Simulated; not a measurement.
# The cost of calculations on BSi2NH7F

BSi2NH7F (SMILES B[SiH](F)N[SiH3]) has 12 atoms, and is taken here as neutral and with spin multiplicity 1. A run at the r²SCAN-D4/def2-SVP level (113 basis functions) finished in 7.8 s, on 2 threads of an Intel Xeon at 2.5 GHz (Skylake/Cascade Lake).

Neighbour distances include: Si–F 1.63 Å, Si–N 1.73 to 1.74 Å, B–Si 1.95 Å, Si–H 1.46 to 1.47 Å. Single points, computed with an electronic-structure code. Each run used 2 threads of an Intel Xeon at 2.5 GHz (Skylake/Cascade Lake).
- r²SCAN-D4 (def2-SVP, 113 functions; no search from other starts): 7.8 s; energy −762.21796 hartree, HOMO–LUMO gap 2.84 eV
- HF (STO-3G, 40 functions): 2.0 s; energy −751.46188 hartree

No ratio is drawn from the two times, since the runs differ in settings.

The r²SCAN-D4/def2-SVP run was launched with `dft run input.yaml --threads 2 --pin off --max-ram 5220MiB --events-out events.jsonl --progress --plain --runs-dir runs`.

Each time is the wall time of a single run on a shared host, where other jobs can slow it. The times of the program are those of a development build of December 2026. Unless noted, its times include a search for a lower state from other starts. Results belong to these settings; their convergence is not shown here.
